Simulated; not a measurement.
# How long does r²SCAN take for FeSe2?

The system is a crystal of composition FeSe2. A relaxation of cell and atoms at the r²SCAN level (6 atoms, 4×4×4 k mesh) finished in 2.7 min, on 1 thread of an Arm Neoverse V2. Every run below took under five minutes.

Starting cell: 6 atoms, space group Fd-3m, edges of 5.146 Å, angles of 60°, 16.06 Å³ per atom. Relaxations of cell and atoms, computed with an electronic-structure code. Further output: populations. Settings: a 4×4×4 k mesh; spin-polarised.

| Method | Basis | Relaxed volume (Å³/atom) | Gap (eV) | Net moment (μB) | Wall time | Hardware |
| --- | --- | --- | --- | --- | --- | --- |
| PBE | PAW, 420 eV | 20.99 | none | 6.54 | 76 s | 1 thread, Arm Neoverse V1 |
| r²SCAN | PAW, 500 eV | 21.17 | none | 7.16 | 2.7 min | 1 thread, Arm Neoverse V2 |

No cost ratio is given, since the runs differ in hardware and settings.

The r²SCAN run was launched with `dft run input.yaml --threads 1 --pin off --max-ram 3072MiB --backend cpu --events-out ev --progress --plain --runs-dir out`.

Times are wall-clock times, each measured once on a shared host, where other jobs can slow it. The program was a development build of December 2026, and later builds may differ in speed. Some runs may not have reached the lowest state. Results belong to these settings; their convergence is not shown here.
